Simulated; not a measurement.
# How long does CCSD(T) take for C4H5BrF2O?

C4H5BrF2O (SMILES CC(F)(CF)C(=O)Br) has 13 atoms, and is taken here as neutral and with spin multiplicity 1. A run at the CCSD(T)/def2-SVP level (155 basis functions) took 70 s, on 4 threads of an Arm Neoverse V1. Every run below took under five minutes.

Neighbour distances include: C–Br 1.95 Å, C–F 1.36 to 1.37 Å, C–O 1.18 Å, C–C 1.51 to 1.54 Å. Single points, run with an electronic-structure code. Each run used 4 threads of an Arm Neoverse V1.
- PBE0 (def2-SVPD, 230 functions; also forces): 8.4 s; energy −3003.14392 hartree, HOMO–LUMO gap 6.67 eV, dipole 2.46 D
- MP2 (def2-TZVPP, 335 functions; 16 frozen orbitals): 12 s; energy −3002.37011 hartree, correlation energy −1.66370 hartree
- CCSD(T) (def2-SVP, 155 functions; 16 frozen orbitals): 70 s; energy −3001.27910 hartree, correlation energy −1.40276 hartree

No ratio to PBE0/def2-SVPD is drawn for MP2/def2-TZVPP or CCSD(T)/def2-SVP, since the runs differ in settings.

Another geometry was used too. Neighbour distances include: C–Br 1.93 Å, C–F 1.36 to 1.38 Å, C–O 1.18 Å, C–C 1.52 to 1.54 Å. Single point, run with an electronic-structure code. Settings: def2-SVP (155 functions); no search from other starts. r²SCAN-D4 took 2.3 s on 4 threads of an Arm Neoverse V1. Result: energy −3003.64119 hartree.

The CCSD(T)/def2-SVP run was launched with `dft run input.yaml --threads 4 --pin off --max-ram 7830MiB --events-out events.jsonl --progress --plain --runs-dir runs`.

Each time is the wall time of a single run on a host shared with other jobs, which makes it rough. The program was a development build of December 2026, and later builds may differ in speed. Unless noted, its times include a search for a lower state from other starts. The results hold for the settings shown, and need not be converged.
